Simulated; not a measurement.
# Timings for SeSO: PBE0 and CCSD(T)

SeSO (SMILES O=S=[Se]) has 3 atoms, and is taken here as neutral and with spin multiplicity 3, which need not be its ground state. A run at the CCSD(T)/def2-TZVPP level (121 basis functions) finished in 56 s, on 1 thread of an Arm Neoverse V1. Every run below took under a minute.

Neighbour distances: Se–S 2.28 Å, S–O 1.52 Å. Single point, computed with an electronic-structure code. Settings: def2-TZVPP (121 functions); unrestricted. CCSD(T) (15 frozen orbitals) took 56 s on 1 thread of an Arm Neoverse V1. Result: energy −2872.90716 hartree, correlation energy −0.67443 hartree.

Another geometry was used too. Neighbour distances: Se–S 2.07 Å, S–O 1.49 Å. Single point, computed with an electronic-structure code. Settings: def2-TZVPD (143 functions); unrestricted. PBE0 took 24 s on 1 thread of an Arm Neoverse V1. Result: energy −2874.44944 hartree.

The CCSD(T)/def2-TZVPP run was launched with `dft run input.yaml --threads 1 --pin off --max-ram 2610MiB --events-out events.jsonl --progress --plain --runs-dir runs`.

Times are wall-clock times, each measured once on a host shared with other jobs, which makes it rough. The program was a development build of December 2026, and later builds may differ in speed. Unless noted, its times include a search for a lower state from other starts. Results belong to these settings; their convergence is not shown here.
